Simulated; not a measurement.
# What r²SCAN and CCSD(T) cost for ZnSiH4O

ZnSiH4O (SMILES O[SiH2][ZnH]) has 7 atoms, and is taken here as neutral and with spin multiplicity 1. A run at the CCSD(T)/def2-TZVP level (140 basis functions) finished in 93 s, on 1 thread of an Intel Xeon at 2.5 GHz (Skylake/Cascade Lake). Every run below took under five minutes.

Neighbour distances include: Zn–Si 2.39 Å, Si–O 1.69 Å, Zn–H 1.56 Å, Si–H 1.50 Å. Single points, computed with an electronic-structure code. Each run used 1 thread of an Intel Xeon at 2.5 GHz (Skylake/Cascade Lake).

| Method | Basis | Energy (hartree) | Correlation energy (hartree) | HOMO–LUMO gap (eV) | Dipole (D) | Wall time | Notes |
| --- | --- | --- | --- | --- | --- | --- | --- |
| PBE0 | def2-TZVPD (170 functions) | −2146.12712 | – | 5.85 | 1.03 | 17 s | also forces |
| CCSD(T) | def2-TZVP (140 functions) | −2144.99491 | −1.00414 | – | – | 93 s | 11 frozen orbitals |

No ratio is drawn from the two times, since the runs differ in settings.

Another geometry was used too. Neighbour distances include: Zn–Si 2.33 Å, Si–O 1.67 Å, Zn–H 1.56 Å, Si–H 1.48 Å. Single point, computed with an electronic-structure code. Settings: def2-SVP (83 functions); no search from other starts. r²SCAN-D4 took 5.7 s on 1 thread of an Intel Xeon at 2.5 GHz (Skylake/Cascade Lake). Result: energy −2146.02352 hartree.

The CCSD(T)/def2-TZVP run was launched with `dft run input.yaml --threads 1 --pin off --max-ram 2610MiB --events-out events.jsonl --progress --plain --runs-dir runs`.

Times are wall-clock times, each measured once on a shared host, where other jobs can slow it. The times of the program are those of a development build of December 2026. Unless noted, its times include a search for a lower state from other starts. The results hold for the settings shown, and need not be converged.
